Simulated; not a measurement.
# CH5BN at 6 levels of theory: results, times and hardware

CH5BN has 8 atoms, and is taken here as neutral and with spin multiplicity 2. A run at the CCSD(T)/def2-TZVPP level (163 basis functions) took 80 s, on 2 threads of an Arm Neoverse V1. Every run below took under five minutes.

Neighbour distances include: C–N 1.24 Å, B–N 1.60 Å, N–H 1.02 Å, C–H 1.09 Å. Single points, computed with an electronic-structure code. Settings: def2-TZVPP (163 functions); unrestricted. Each run used 2 threads of an Arm Neoverse V1.
- PBE-D4: 2.3 s; energy −120.48337 hartree
- r²SCAN-D4: 4.8 s; energy −120.57546 hartree
- B3LYP-D4: 3.2 s; energy −120.66620 hartree
- PBE0-D4: 3.0 s; energy −120.49621 hartree
- ωB97M-V: 9.5 s; energy −120.57872 hartree
- CCSD(T) (3 frozen orbitals): 80 s; energy −120.37794 hartree, correlation energy −0.51910 hartree

No ratio to PBE-D4 is drawn for the higher levels, because of different settings or searches for a lower state.

The CCSD(T) run was launched with `dft run in.yaml --threads 2 --pin off --events-out ev --progress --plain --max-ram 4352MiB`.

Times are wall-clock times, each measured once on a host shared with other jobs, which makes it rough. The program was a development build of December 2026, and later builds may differ in speed. Unless noted, its times include a search for a lower state from other starts. Results belong to these settings; their convergence is not shown here.
